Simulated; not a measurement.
# What HF and PBE0 cost for CH4BN

CH4BN has 7 atoms, and is taken here as neutral and with spin multiplicity 1. A run at the PBE0-D4/def2-TZVPD level (147 basis functions) finished in 3.3 s, on 1 thread of an Arm Neoverse V1.

Neighbour distances: C–N 1.28 Å, B–C 1.46 Å, N–H 1.02 Å, H–H 0.75 Å. No bond of normal length joins CH2BN and H2, which come within 4.12 Å. Single point with forces, run with an electronic-structure code. Settings: def2-TZVPD (147 functions). PBE0-D4 took 3.3 s on 1 thread of an Arm Neoverse V1. Result: energy −119.77050 hartree, dipole 5.79 D.

Another geometry was used too. Neighbour distances: C–N 1.26 Å, B–C 1.47 Å, N–H 1.00 Å, H–H 0.74 Å. No bond of normal length joins CH2BN and H2, which come within 2.77 Å. Single point with forces, run with an electronic-structure code. Settings: def2-TZVPD (147 functions). HF took 1.6 s on 1 thread of an Arm Neoverse V2. Result: energy −119.15195 hartree, dipole 6.73 D.

The PBE0-D4 run was launched with `dft run input.yaml --threads 1 --pin off --max-ram 2560MiB --backend cpu --events-out ev --progress --plain --runs-dir out`.

Times are wall-clock times, each measured once on a shared host, where other jobs can slow it. The program was a development build of December 2026, and later builds may differ in speed. Unless noted, its times include a search for a lower state from other starts. Results belong to these settings; their convergence is not shown here.
